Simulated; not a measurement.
Sn9H16 at 3 levels of theory: results, times and hardware

Sn9H16 has 25 atoms, and is taken here with a charge of −1 and with spin multiplicity 2. A run at the PBE0-D4/def2-TZVP level (546 basis functions) needed 34 s, on one NVIDIA H100 GPU and 2 threads of an AMD EPYC 7R13 (Zen 3). Every run below took under a minute.

Neighbour distances: Sn–Sn 2.81 to 2.82 Å, Sn–H 1.73 to 1.74 Å. Single points, computed with an electronic-structure code. Settings: def2-TZVP (546 functions); unrestricted; no search from other starts; density fitting; core potential. Each one ran with one NVIDIA H100 GPU and 2 threads of an AMD EPYC 7R13 (Zen 3).

Method   Energy (hartree)  Wall time  Notes
PBE-D4   −1938.45766       24 s       started from an earlier run
B97M-V   −1938.47931       35 s       started from an earlier run
PBE0-D4  −1938.55277       34 s

No ratio to PBE-D4 is drawn for B97M-V or PBE0-D4, because of different settings or a start from an earlier run. The highest filled level lies above zero in at least one run, where the extra charge is then held only by the finite basis. A busy host probably lengthened the runs of PBE-D4, B97M-V and PBE0-D4.

The PBE0-D4 run was launched with:
    dft run in.yaml --threads 2 --pin off --events-out ev --progress --plain --max-ram 32768MiB --backend cuda --devices 0, --max-vram 18GiB

Times are wall-clock times, each measured once on a host shared with other jobs, which makes it rough. Other jobs may have used the GPU too. The program was a development build of December 2026, and later builds may differ in speed. The results hold for the settings shown, and need not be converged.
